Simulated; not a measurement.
# The cost of calculations on Sn8Te8

The system is a slab of composition Sn8Te8. A run at the HSE06 level (16 atoms, 4×4×1 k mesh) took 18 min, on 4 threads of an Intel Xeon Platinum 8488C (Sapphire Rapids).

Cell: 16 atoms, edges of 4.533, 6.411 and 29.866 Å, angles of 90°. Single points with fields on a grid, run with an electronic-structure code. Settings: plane waves to 420 eV with PAW (an earlier set); no spin polarisation. Each run used 4 threads of an Intel Xeon Platinum 8488C (Sapphire Rapids).

| Method | k mesh | Gap (eV) | Largest force (eV/Å) | Wall time | Notes |
| --- | --- | --- | --- | --- | --- |
| PBE | 10×8×1 | 0.45 | 0.053 | 2.2 min | also forces |
| HSE06 | 4×4×1 | 0.82 | – | 18 min |  |

No ratio is drawn from the two times, since the runs differ in settings.

Another structure of this composition, at the start: 16 atoms, edges of 4.477, 6.331 and 29.670 Å, angles of 90°. Relaxation of the atoms, run with an electronic-structure code. Further output: fields on a grid. Settings: plane waves to 500 eV with PAW (an earlier set); an 8×6×1 k mesh; no spin polarisation. r²SCAN+rVV10 took 20 min on 4 threads of an Intel Xeon at 2.7 GHz. Result: gap 0.57 eV.

The HSE06 run was launched with `dft run input.yaml --threads 4 --pin off --max-ram 11264MiB --backend cpu --events-out ev --progress --plain --runs-dir out`.

Times are wall-clock times, each measured once on a shared host, where other jobs can slow it. The program was a development build of December 2026, and later builds may differ in speed. Gaps lie between the cell's highest filled and lowest empty level on the k mesh. Results belong to these settings; their convergence is not shown here.
